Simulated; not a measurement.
# C4H6OS2: results and run times by method

C4H6OS2 (SMILES CCSSC=C=O) has 13 atoms, and is taken here as neutral and with spin multiplicity 1. A run at the CCSD(T)/def2-SVP level (136 basis functions) took 18 s, on 4 threads of an Arm Neoverse V2.

Neighbour distances include: S–S 2.09 Å, C–S 1.77 to 1.83 Å, C–O 1.16 Å, C–C 1.33 to 1.52 Å. Single points, run with an electronic-structure code. Each run used 4 threads of an Arm Neoverse V2.

| Method | Basis | Energy (hartree) | Correlation energy (hartree) | Wall time | Notes |
| --- | --- | --- | --- | --- | --- |
| MP2 | def2-TZVPP (323 functions) | −1026.20308 | −1.23238 | 7.8 s | 15 frozen orbitals |
| CCSD(T) | def2-SVP (136 functions) | −1025.50021 | −1.07859 | 18 s | 15 frozen orbitals |

No ratio is drawn from the two times, since the runs differ in settings.

Another geometry was used too. Neighbour distances include: S–S 2.03 Å, C–S 1.79 to 1.84 Å, C–O 1.16 Å, C–C 1.29 to 1.51 Å. Single point, computed with an electronic-structure code. Settings: def2-SVP (136 functions); no search from other starts. r²SCAN-D4 took 1.6 s on 4 threads of an Arm Neoverse V2. Result: energy −1027.01074 hartree.

The CCSD(T)/def2-SVP run was launched with `dft run input.yaml --threads 4 --pin off --max-ram 7830MiB --events-out events.jsonl --progress --plain --runs-dir runs`.

Times are wall-clock times, each measured once on a shared host, where other jobs can slow it. The program was a development build of December 2026, and later builds may differ in speed. Unless noted, its times include a search for a lower state from other starts. The results hold for the settings shown, and need not be converged.
